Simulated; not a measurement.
# What BLYP and CCSD(T) cost for CH4ClNSi

CH4ClNSi (SMILES Cl[SiH]1CN1) has 8 atoms, and is taken here as neutral and with spin multiplicity 1. A run at the CCSD(T)/def2-TZVPP level (202 basis functions) needed 52 s, on 2 threads of an Intel Xeon Platinum 8259CL (Cascade Lake).

Neighbour distances include: Si–Cl 2.04 Å, Si–N 1.69 Å, Si–C 1.82 Å, C–N 1.51 Å. Single points, run with an electronic-structure code. Each run used 2 threads of an Intel Xeon Platinum 8259CL (Cascade Lake).

| Method | Basis | Energy (hartree) | Correlation energy (hartree) | HOMO–LUMO gap (eV) | Dipole (D) | Wall time | Notes |
| --- | --- | --- | --- | --- | --- | --- | --- |
| BLYP-D4 | def2-TZVPP (202 functions) | −845.00623 | – | 4.97 | – | 2.7 s |  |
| revPBE-D4 | def2-TZVPP (202 functions) | −844.88400 | – | 5.03 | – | 3.0 s |  |
| B97M-V | def2-TZVPP (202 functions) | −844.83793 | – | 5.52 | – | 8.0 s |  |
| r²SCAN-D4 | def2-TZVPP (202 functions) | −844.92942 | – | 5.55 | 0.56 | 5.5 s | also forces |
| HSE06-D4 | def2-TZVPP (202 functions) | −844.63967 | – | 6.38 | – | 3.8 s |  |
| PBE0-D4 | def2-TZVPP (202 functions) | −844.65938 | – | 7.16 | – | 3.6 s |  |
| r²SCANh-D4 | def2-TZVPP (202 functions) | −844.92163 | – | 6.34 | – | 5.0 s |  |
| PBE-QIDH | def2-TZVPP (202 functions) | −844.47140 | – | – | – | 7.0 s | 12 frozen orbitals |
| MP2 | def2-QZVPP (374 functions) | −843.91928 | −0.73743 | – | – | 21 s | 12 frozen orbitals |
| RPA@PBE | def2-TZVPP (202 functions) | −844.23457 | −1.12722 | – | – | 5.5 s | 12 frozen orbitals |
| CCSD(T) | def2-TZVPP (202 functions) | −843.90792 | −0.75269 | – | – | 52 s | 12 frozen orbitals |

At the same numerical settings on the same kind of machine, PBE-QIDH/def2-TZVPP took about 2.6 times as long as BLYP-D4/def2-TZVPP, RPA@PBE/def2-TZVPP about 2.0 times and CCSD(T)/def2-TZVPP about 19 times. No ratio to BLYP-D4/def2-TZVPP is drawn for r²SCAN-D4/def2-TZVPP or MP2/def2-QZVPP, since the runs differ in settings.

The CCSD(T)/def2-TZVPP run was launched with `dft run in.yaml --threads 2 --pin off --events-out ev --progress --plain --max-ram 4352MiB`.

Times are wall-clock times, each measured once on a shared host, where other jobs can slow it. The program was a development build of December 2026, and later builds may differ in speed. Unless noted, its times include a search for a lower state from other starts. The results hold for the settings shown, and need not be converged.
